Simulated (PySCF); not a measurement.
# Timings for C4H6O2: LC-ωPBE and PBE0

C4H6O2 (SMILES C=C(O)C(C)=O) has 12 atoms, and is taken here as neutral and with spin multiplicity 1. A run at the PBE0-D3(BJ)/def2-TZVP level (222 basis functions) needed 5.0 s in PySCF, on 1 thread of an AMD EPYC 9R45 (Zen 5).

Neighbour distances: C–O 1.22 to 1.34 Å, C–C 1.34 to 1.50 Å, O–H 0.98 Å, C–H 1.09 to 1.10 Å. Single points, computed with PySCF 2.14.0 (with in-house routines). Settings: def2-TZVP (222 functions); density fitting. Each run used 1 thread of an AMD EPYC 9R45 (Zen 5).

| Method | Energy (hartree) | HOMO–LUMO gap (eV) | Dipole (D) | Wall time |
| --- | --- | --- | --- | --- |
| LC-ωPBE | −306.39022 | 10.26 | 2.63 | 13 s |
| PBE0-D3(BJ) | −306.24847 | 5.36 | 2.53 | 5.0 s |

Each time is the wall time of a single run on a host shared with other jobs, which makes it rough. Results belong to these settings; their convergence is not shown here.
